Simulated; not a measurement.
In10N11H28 at 2 levels of theory: results, times and hardware

In10N11H28 has 49 atoms, and is taken here with a charge of +1 and with spin multiplicity 3, which need not be its ground state. A run at the PBE0-D4/def2-SVP level (554 basis functions) needed 37 s, on one NVIDIA H100 GPU and 2 threads of an AMD EPYC 7R13 (Zen 3). Every run below took under a minute.

Neighbour distances: In–N 2.14 to 2.25 Å, In–H 1.71 to 1.74 Å, N–H 1.02 to 1.03 Å. Single points, computed with an electronic-structure code. Settings: def2-SVP (554 functions); unrestricted; no search from other starts; density fitting; core potential. Each one ran with one NVIDIA H100 GPU and 2 threads of an AMD EPYC 7R13 (Zen 3).

Method   Energy (hartree)  Wall time  Notes
PBE-D4   −2519.33617       27 s       started from an earlier run
PBE0-D4  −2519.35541       37 s

No ratio is drawn from the two times, since the runs differ in settings.

The PBE0-D4 run was launched with:
    dft run in.yaml --threads 2 --pin off --events-out ev --progress --plain --max-ram 32768MiB --backend cuda --devices 0, --max-vram 18GiB

Each time is the wall time of a single run on a shared host, where other jobs can slow it. Other jobs may have used the GPU too. The times of the program are those of a development build of December 2026. Results belong to these settings; their convergence is not shown here.
